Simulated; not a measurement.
# Si2H3O: results and run times by method

Si2H3O has 6 atoms, and is taken here with a charge of −1 and with spin multiplicity 1. A run at the CCSD(T)/def2-TZVPPD level (187 basis functions) finished in 9.5 s, on 2 threads of an AMD EPYC 9R45 (Zen 5). Every run below took under ten seconds.

Neighbour distances: Si–Si 2.27 Å, Si–O 1.68 to 1.79 Å, Si–H 1.51 to 1.56 Å. Single points, computed with an electronic-structure code. Settings: def2-TZVPPD (187 functions). Each one ran with 2 threads of an AMD EPYC 9R45 (Zen 5).
- PBE-D4: 0.75 s; energy −655.73909 hartree
- r²SCAN-D4: 1.3 s; energy −656.02064 hartree
- B3LYP-D4: 1.1 s; energy −656.16352 hartree
- PBE0-D4: 0.95 s; energy −655.78685 hartree, HOMO–LUMO gap 4.36 eV
- ωB97M-V: 3.0 s; energy −656.04250 hartree
- CCSD(T) (11 frozen orbitals): 9.5 s; energy −655.08609 hartree, correlation energy −0.54733 hartree

On like hardware and at like settings, ωB97M-V took about 2.3 times as long as r²SCAN-D4, and CCSD(T) about 7.3 times. No ratio to r²SCAN-D4 is drawn for PBE0-D4, because of a very short run.

The CCSD(T) run was launched with `dft run in.yaml --threads 2 --pin off --events-out ev --progress --plain --max-ram 4352MiB`.

Times are wall-clock times, each measured once on a shared host, where other jobs can slow it. The times of the program are those of a development build of December 2026. Unless noted, its times include a search for a lower state from other starts. The results hold for the settings shown, and need not be converged.
